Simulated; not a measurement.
# Timings for CH3GeO: PBE, CCSD(T) and more

CH3GeO has 6 atoms, and is taken here with a charge of +1 and with spin multiplicity 1. A run at the CCSD(T)/def2-TZVPP level (152 basis functions) needed 33 s, on 2 threads of an AMD EPYC 9R14 (Zen 4). Every run below took under a minute.

Neighbour distances: Ge–O 2.02 Å, Ge–C 1.83 Å, O–H 0.97 Å, C–H 1.09 Å. Single points, run with an electronic-structure code. Settings: def2-TZVPP (152 functions). Each one ran with 2 threads of an AMD EPYC 9R14 (Zen 4).
- PBE-D4: 1.4 s; energy −2191.32084 hartree
- r²SCAN-D4: 2.4 s; energy −2191.68714 hartree
- B3LYP-D4: 1.6 s; energy −2191.82010 hartree
- PBE0-D4: 1.7 s; energy −2191.36855 hartree, HOMO–LUMO gap 2.37 eV
- ωB97M-V: 11 s; energy −2191.60763 hartree
- CCSD(T) (11 frozen orbitals): 33 s; energy −2190.15426 hartree, correlation energy −0.65017 hartree

With matching settings and hardware, r²SCAN-D4 took about 1.7 times as long as PBE-D4, ωB97M-V about 7.2 times and CCSD(T) about 23 times.

The CCSD(T) run was launched with `dft run in.yaml --threads 2 --pin off --events-out ev --progress --plain --max-ram 4352MiB`.

Each time is the wall time of a single run on a shared host, where other jobs can slow it. The times of the program are those of a development build of December 2026. Unless noted, its times include a search for a lower state from other starts. The results hold for the settings shown, and need not be converged.
